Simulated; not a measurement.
# Timings for CH8GaSbSi: HF and r²SCAN

CH8GaSbSi has 12 atoms, and is taken here as neutral and with spin multiplicity 1. A run at the r²SCAN-D4/def2-SVP level (130 basis functions) finished in 2.8 s, on 2 threads of an Intel Xeon Platinum 8259CL (Cascade Lake). Every run below took under ten seconds.

Neighbour distances include: Ga–Sb 3.24 Å, Si–Sb 2.55 Å, C–Sb 2.15 Å, Sb–H 1.72 Å. No bond of normal length joins CH7GaSbSi and H, which come within 1.98 Å. Single points, run with an electronic-structure code. Each one ran with 2 threads of an Intel Xeon Platinum 8259CL (Cascade Lake).
- r²SCAN-D4 (def2-SVP, 130 functions; no search from other starts; core potential): 2.8 s; energy −2497.10409 hartree
- HF (STO-3G, 67 functions): 6.0 s; energy −8479.77600 hartree

No cost ratio is given, since the runs differ in settings.

The r²SCAN-D4/def2-SVP run was launched with `dft run input.yaml --threads 2 --pin off --max-ram 4350MiB --events-out events.jsonl --progress --plain --runs-dir runs`.

Times are wall-clock times, each measured once on a host shared with other jobs, which makes it rough. The program was a development build of December 2026, and later builds may differ in speed. Unless noted, its times include a search for a lower state from other starts. Results belong to these settings; their convergence is not shown here.
